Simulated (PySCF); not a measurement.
# Timings for C5H10OSi: PBE and ωB97X-D

C5H10OSi (SMILES CC([SiH3])=C(C)C=O) has 17 atoms, and is taken here as neutral and with spin multiplicity 1. An NMR calculation at the ωB97X-D/pcSseg-1 level (176 basis functions) finished in 60 s in PySCF, on 1 thread of an AMD EPYC.

Neighbour distances include: Si–C 1.91 Å, C–O 1.21 Å, C–C 1.36 to 1.50 Å, Si–H 1.49 Å. NMR calculations, computed with PySCF 2.14.0 (with in-house routines). Settings: pcSseg-1 (176 functions); density fitting. Hardware for each run: 1 thread of an AMD EPYC.

| Method | Mean C shielding (ppm) | Mean H shielding (ppm) | HOMO–LUMO gap (eV) | Wall time | Notes |
| --- | --- | --- | --- | --- | --- |
| PBE | 71.2 | 27.59 | 3.03 | 63 s |  |
| ωB97X-D | 73.2 | 27.83 | 9.26 | 60 s | continuum solvent, chloroform |

No cost ratio is given, since the runs differ in settings.

Each time is the wall time of a single run on a shared host, where other jobs can slow it. Results belong to these settings; their convergence is not shown here.
